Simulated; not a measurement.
# CoNH at 10 levels of theory: results, times and hardware

CoNH has 3 atoms, and is taken here as neutral and with spin multiplicity 2. A run at the B2PLYP/def2-QZVPP level (187 basis functions) finished in 16 s, on one NVIDIA H100 GPU and 2 threads of an AMD EPYC 7R13 (Zen 3).

Neighbour distances: Co–N 1.79 Å, N–H 1.03 Å. Single points, computed with an electronic-structure code. Settings: unrestricted.

| Method | Basis | Energy (hartree) | Correlation energy (hartree) | Dipole (D) | Wall time | Hardware | Notes |
| --- | --- | --- | --- | --- | --- | --- | --- |
| PBE | def2-SVP (50 functions) | −1437.48322 | – | – | 43 s | 1 thread, Arm Neoverse V1 |  |
| B97M-V | def2-SVP (50 functions) | −1437.47197 | – | – | 1.7 min | 1 thread, Arm Neoverse V1 |  |
| r²SCAN | def2-SVP (50 functions) | −1437.73972 | – | 2.87 | 1.7 min | 1 thread, Arm Neoverse V1 | also forces |
| HF | def2-SVP (50 functions) | −1436.11403 | – | – | 11 s | 1 thread, Arm Neoverse V1 |  |
| B3LYP | def2-SVP (50 functions) | −1437.82040 | – | – | 49 s | 1 thread, Arm Neoverse V1 |  |
| ωB97M-V | def2-SVP (50 functions) | −1437.67379 | – | 3.19 | 3.2 min | 1 thread, Arm Neoverse V1 | also forces |
| ωB97X-V | def2-SVP (50 functions) | −1437.59447 | – | – | 86 s | 1 thread, Arm Neoverse V1 |  |
| B2PLYP | def2-SVP (50 functions) | −1437.39789 | – | – | 40 s | 1 thread, Arm Neoverse V1 | 10 frozen orbitals |
| B2PLYP | def2-QZVPP (187 functions) | −1437.76078 | – | – | 16 s | 1 × NVIDIA H100 + 2 threads, AMD EPYC 7R13 (Zen 3) | 10 frozen orbitals |
| RPA@PBE | def2-SVP (50 functions) | −1436.59998 | −0.65172 | – | 60 s | 1 thread, Arm Neoverse V1 | 10 frozen orbitals |
| BCCD(T) | 6-31G (40 functions) | −1436.42317 | −0.29055 | – | 65 s | 1 thread, Arm Neoverse V1 | 6 frozen orbitals; also forces |

No ratio to PBE/def2-SVP is drawn for the higher levels, because of different hardware or settings or searches for a lower state. ⟨S²⟩ of the unrestricted determinant reaches 2.69, against 0.75 for a pure spin state. The T1 diagnostic reaches 0.068, so coupled cluster is less dependable here than usual.

The B2PLYP/def2-QZVPP run was launched with `dft run in.yaml --threads 2 --pin off --events-out ev --progress --plain --max-ram 15360MiB --backend cuda --devices 0, --max-vram 18GiB`.

Times are wall-clock times, each measured once on a shared host, where other jobs can slow it. Other jobs may have used the GPU too. The program was a development build of December 2026, and later builds may differ in speed. Unless noted, its times include a search for a lower state from other starts. The results hold for the settings shown, and need not be converged.
